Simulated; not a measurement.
# What r²SCAN and CCSD(T) cost for C5H5FOSe

C5H5FOSe (SMILES O=CC1[Se]CC=C1F) has 13 atoms, and is taken here as neutral and with spin multiplicity 1. A run at the CCSD(T)/def2-SVP level (155 basis functions) took 62 s, on 4 threads of an Arm Neoverse V1. Every run below took under five minutes.

Neighbour distances include: C–Se 1.99 to 2.00 Å, C–F 1.34 Å, C–O 1.21 Å, C–C 1.35 to 1.53 Å. Single points, run with an electronic-structure code. Each one ran with 4 threads of an Arm Neoverse V1.

| Method | Basis | Energy (hartree) | Correlation energy (hartree) | Wall time | Notes |
| --- | --- | --- | --- | --- | --- |
| MP2 | def2-TZVPP (335 functions) | −2768.04395 | −1.54608 | 13 s | 16 frozen orbitals |
| CCSD(T) | def2-SVP (155 functions) | −2767.10861 | −1.34159 | 62 s | 16 frozen orbitals |

No cost ratio is given, since the runs differ in settings.

Another geometry was used too. Neighbour distances include: C–Se 1.99 Å, C–F 1.34 Å, C–O 1.20 Å, C–C 1.32 to 1.51 Å. Single point, run with an electronic-structure code. Settings: def2-SVP (155 functions); no search from other starts. r²SCAN-D4 took 2.9 s on 4 threads of an Arm Neoverse V1. Result: energy −2769.35587 hartree.

The CCSD(T)/def2-SVP run was launched with `dft run input.yaml --threads 4 --pin off --max-ram 7830MiB --events-out events.jsonl --progress --plain --runs-dir runs`.

Times are wall-clock times, each measured once on a host shared with other jobs, which makes it rough. The times of the program are those of a development build of December 2026. Unless noted, its times include a search for a lower state from other starts. Results belong to these settings; their convergence is not shown here.
